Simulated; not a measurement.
# How long does HSE06 take for Si31O?

The system is a supercell of composition Si31O with a charge of +2 per cell. A run at the HSE06 level (32 atoms, 1×1×1 shifted k mesh) needed 51 s, on 8 threads of an Intel Xeon Platinum 8259CL (Cascade Lake), building on an earlier run. Every run below took under five minutes.

Cell: 32 atoms, edges of 9.474 Å, angles of 109.5°, 20.46 Å³ per atom. Single points with forces, run with an electronic-structure code. Settings: a 1×1×1 shifted k mesh; spin-polarised; total moment held.

| Method | Basis | Gap (eV) | Largest force (eV/Å) | Net moment (μB) | Wall time | Hardware | Notes |
| --- | --- | --- | --- | --- | --- | --- | --- |
| PBE | PAW (an earlier set), 550 eV | none | 0.009 | 2.00 | 8.9 s | 8 threads, Intel Xeon Platinum 8259CL (Cascade Lake) |  |
| r²SCAN | PAW (an earlier set), 500 eV | none | 0.280 | 2.00 | 12 s | 8 threads, Intel Xeon Platinum 8259CL (Cascade Lake) |  |
| HSE06 | PAW (an earlier set), 420 eV | 0.04 | 0.352 | 2.00 | 51 s | 8 threads, Intel Xeon Platinum 8259CL (Cascade Lake) | started from an earlier run; also populations, field gradients and analysis of states |
| HSE06 | PAW, 420 eV | 0.04 | 0.355 | 2.00 | 63 s | 1 × NVIDIA H100 + 2 threads, AMD EPYC 7R13 (Zen 3) | started from an earlier run; also populations, field gradients and analysis of states |

No ratio to PBE is drawn for r²SCAN, HSE06 (CPU) or HSE06 (GPU), since the runs differ in hardware or settings. At one k point in this cell, the results of HSE06 (CPU) and HSE06 (GPU) may be off.

The HSE06 (CPU) run was launched with `dft run input.yaml --threads 8 --pin off --max-ram 18841MiB --backend cpu --events-out ev --progress --plain --runs-dir out`.

Times are wall-clock times, each measured once on a host shared with other jobs, which makes it rough. Other jobs may have used the GPU too. The program was a development build of December 2026, and later builds may differ in speed. With spin, its times can include a search for a lower state. Gaps lie between the cell's highest filled and lowest empty level on the k mesh. The 1×1×1 mesh is coarse, and a denser one would cost more. Results belong to these settings; their convergence is not shown here.
